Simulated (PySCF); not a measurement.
What PBE and MP2 cost for C2H6BFSi

C2H6BFSi (SMILES FB[SiH]1CC1) has 11 atoms, and is taken here as neutral and with spin multiplicity 1. A run at the MP2/def2-TZVP level (197 basis functions) finished in 5.2 min in PySCF, on 1 thread of an Intel Xeon at 2.7 GHz.

Neighbour distances include: Si–C 1.91 Å, B–Si 1.93 Å, B–F 1.32 Å, C–C 1.51 Å. Single points with forces, run with PySCF 2.14.0. Each one ran with 1 thread of an Intel Xeon at 2.7 GHz.

Method  Basis                      Energy (hartree)  Correlation energy (hartree)  HOMO–LUMO gap (eV)  Dipole (D)  Wall time  Notes
PBE     6-31G** (104 functions)    −493.58222        –                             3.33                0.96        50 s
TPSS    6-31+G* (106 functions)    −494.04671        –                             3.36                0.98        89 s
HF      def2-TZVP (197 functions)  −492.36465        –                             10.39               0.84        99 s
B3LYP   6-31G* (91 functions)      −494.00535        –                             4.79                0.75        41 s       Cartesian functions
PBE0    def2-SVP (104 functions)   −493.40737        –                             5.09                0.69        41 s
MP2     def2-TZVP (197 functions)  −493.15594        −0.79129                      –                   –           5.2 min    9 frozen orbitals

On like hardware and at like settings, MP2/def2-TZVP took about 3.2 times as long as HF/def2-TZVP. No ratio to HF/def2-TZVP is drawn for B3LYP/6-31G* or PBE0/def2-SVP, since the runs differ in settings.

The MP2/def2-TZVP run was launched with:
    OMP_NUM_THREADS=1 python job.py

Each time is the wall time of a single run on a shared host, where other jobs can slow it. The results hold for the settings shown, and need not be converged.
